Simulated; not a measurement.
# Timings for La3Hg: PBE, r²SCAN and more

The system is a crystal of composition La3Hg. A run at the r²SCAN level (4 atoms, 10×10×10 k mesh) finished in 50 s, on 4 threads of an Arm Neoverse V1. Every run below took under five minutes.

Cell: 4 atoms, space group I4/mmm, edges of 6.244 Å, angles of 133.7°, 133.7° and 67.6°, 31.30 Å³ per atom. Single points with forces and stress, run with an electronic-structure code. Settings: no spin polarisation.

| Method | Basis | k mesh | Gap (eV) | Pressure (GPa) | Wall time | Hardware | Notes |
| --- | --- | --- | --- | --- | --- | --- | --- |
| LDA | PAW, 420 eV | 12×12×12 | none | −4.0 | 4.7 min | 1 thread, Intel Xeon Platinum 8488C (Sapphire Rapids) | also analysis of states |
| PBE | PAW, 420 eV | 8×8×8 | none | 0.5 | 3.2 s | 4 threads, Arm Neoverse V2 |  |
| r²SCAN | PAW, 500 eV | 10×10×10 | none | −0.1 | 50 s | 4 threads, Arm Neoverse V1 | also fields on a grid and analysis of states |

No ratio to PBE is drawn for r²SCAN, since the runs differ in hardware and settings.

Starting cell: 4 atoms, space group I4/mmm, edges of 6.224 Å, angles of 133.5°, 133.5° and 67.8°, 31.16 Å³ per atom. Relaxation at fixed volume, computed with an electronic-structure code. Settings: plane waves to 500 eV with PAW; an 8×8×8 k mesh; no spin polarisation. r²SCAN-D4 took 23 s on 4 threads of an Arm Neoverse V2. Result: no gap.

The r²SCAN run was launched with `dft run input.yaml --threads 4 --pin off --max-ram 9216MiB --backend cpu --events-out ev --progress --plain --runs-dir out`.

Each time is the wall time of a single run on a shared host, where other jobs can slow it. The program was a development build of December 2026, and later builds may differ in speed. Results belong to these settings; their convergence is not shown here.
